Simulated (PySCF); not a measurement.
# C5H8N2OS at 3 levels of theory: results, times and hardware

C5H8N2OS (SMILES CCOCc1ncsn1) has 17 atoms, and is taken here as neutral and with spin multiplicity 1. An NMR calculation at the PBE0/pcSseg-1 level (200 basis functions) took 51 s in PySCF, on 1 thread of an Intel Xeon Platinum 8259CL (Cascade Lake). Every run below took under five minutes.

Neighbour distances include: N–S 1.63 Å, C–S 1.73 Å, C–O 1.40 to 1.42 Å, C–N 1.29 to 1.35 Å. NMR calculations, computed with PySCF 2.14.0 (with in-house routines). Settings: density fitting. Each one ran with 1 thread of an Intel Xeon Platinum 8259CL (Cascade Lake).
- BLYP (pcSseg-1, 200 functions; also field gradients and a triplet excitation): 79 s; mean C shielding 74.7 ppm, mean H shielding 27.79 ppm, HOMO–LUMO gap 3.51 eV
- PBE0 (pcSseg-1, 200 functions): 51 s; mean C shielding 84.2 ppm, mean H shielding 27.72 ppm, HOMO–LUMO gap 5.91 eV
- ωB97X-D (def2-SVPD, 254 functions; also field gradients): 1.7 min; mean C shielding 97.2 ppm, mean H shielding 28.00 ppm, HOMO–LUMO gap 9.60 eV

No ratio to BLYP/pcSseg-1 is drawn for PBE0/pcSseg-1 or ωB97X-D/def2-SVPD, since the runs differ in settings.

Each time is the wall time of a single run on a shared host, where other jobs can slow it. The results hold for the settings shown, and need not be converged.
